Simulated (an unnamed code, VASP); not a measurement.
# How long does r²SCAN take for RbLi7Si2O8?

The system is a periodic cell of composition RbLi7Si2O8. A run at the r²SCAN level (36 atoms, 4×4×3 k mesh) took 3.1 min in the unnamed code, on 1 thread of an Arm Neoverse V2.

Cell: 36 atoms, space group C2/m, edges of 8.506, 8.506 and 7.829 Å, angles of 90.5°, 90.5° and 44.3°, 10.98 Å³ per atom. Single points with forces, stress, populations and field gradients, computed with the unnamed code. Settings: a 4×4×3 k mesh; no spin polarisation. Each one ran with 1 thread of an Arm Neoverse V2.
- PBE (plane waves to 420 eV with PAW; also fields on a grid): 1.9 min; gap 4.83 eV, pressure −0.1 GPa, largest force 0.044 eV/Å
- r²SCAN (plane waves to 500 eV with PAW): 3.1 min; gap 5.46 eV, pressure −3.6 GPa, largest force 0.469 eV/Å

No ratio is drawn from the two times, since the runs differ in settings.

The cell is the same as above. Single point with forces, stress and field gradients, computed with VASP 6.6.1. Settings: plane waves to 720 eV with PAW (Li_sv, O, Rb_sv, Si); a 4×4×3 k mesh; no spin polarisation. r²SCAN result: gap 5.52 eV, pressure −3.8 GPa, largest force 0.417 eV/Å.

The r²SCAN (unnamed code) run was launched with `dft run input.yaml --threads 1 --pin off --max-ram 2560MiB --backend cpu --events-out ev --progress --plain --runs-dir out`.

Each time is the wall time of a single run on a host shared with other jobs, which makes it rough. The unnamed code was a development build of December 2026, and later builds may differ in speed. Gaps are read on the k mesh, which can miss the band edges. The results hold for the settings shown, and need not be converged.
